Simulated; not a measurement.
Ge31: results and run times by method

The system is a supercell of composition Ge31. A run at the HSE06 level (31 atoms, 1×1×1 shifted k mesh) finished in 25 s, on one NVIDIA H100 GPU and 2 threads of an AMD EPYC 7R13 (Zen 3). Every run below took under a minute.

Cell: 31 atoms, edges of 9.824 Å, angles of 109.5°, 23.55 Å³ per atom. Single points with forces, run with an electronic-structure code. Settings: a 1×1×1 shifted k mesh; no spin polarisation. Hardware for each run: one NVIDIA H100 GPU and 2 threads of an AMD EPYC 7R13 (Zen 3).

Method  Basis                         Gap (eV)  Largest force (eV/Å)  Wall time
LDA     PAW (an earlier set), 420 eV  0.17      0.191                 6.2 s
PBEsol  PAW (an earlier set), 420 eV  0.15      0.087                 1.7 s
r²SCAN  PAW (an earlier set), 500 eV  0.10      0.213                 3.6 s
HSE06   PAW (an earlier set), 420 eV  –         0.180                 25 s

No ratio to LDA is drawn for r²SCAN or HSE06, because of different settings or a GPU on a shared host. At one k point in this cell, the results of HSE06 may be off.

Times are wall-clock times, each measured once on a shared host, where other jobs can slow it. Other jobs may have used the GPU too. The program was a development build of December 2026, and later builds may differ in speed. Gaps lie between the cell's highest filled and lowest empty level on the k mesh. The 1×1×1 mesh is coarse, and a denser one would cost more. The results hold for the settings shown, and need not be converged.
